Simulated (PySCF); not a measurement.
# What WP04 and B3LYP cost for C4H3BrF4O

C4H3BrF4O (SMILES OC1C(Br)C1(F)C(F)(F)F) has 13 atoms, and is taken here as neutral and with spin multiplicity 1. A run at the B3LYP/def2-SVP level (173 basis functions) took 12 s in PySCF, on 1 thread of an Arm Neoverse V1. Every run below took under a minute.

Neighbour distances include: C–Br 1.90 Å, C–F 1.33 to 1.37 Å, C–O 1.37 Å, C–C 1.50 to 1.52 Å. NMR calculation, computed with PySCF 2.14.0 (with in-house routines). Settings: pcSseg-1 (209 functions); density fitting. WP04 took 34 s on 1 thread of an Arm Neoverse V1. Result: mean C shielding 92.2 ppm, mean H shielding 28.78 ppm, HOMO–LUMO gap 6.29 eV.

The geometry is the same as above. Single point, run with PySCF 2.14.0 (with in-house routines). Settings: def2-SVP (173 functions); density fitting. B3LYP took 12 s on 1 thread of an Arm Neoverse V1. Result: energy −3202.16076 hartree, HOMO–LUMO gap 6.96 eV, dipole 2.53 D.

Each time is the wall time of a single run on a host shared with other jobs, which makes it rough. The results hold for the settings shown, and need not be converged.
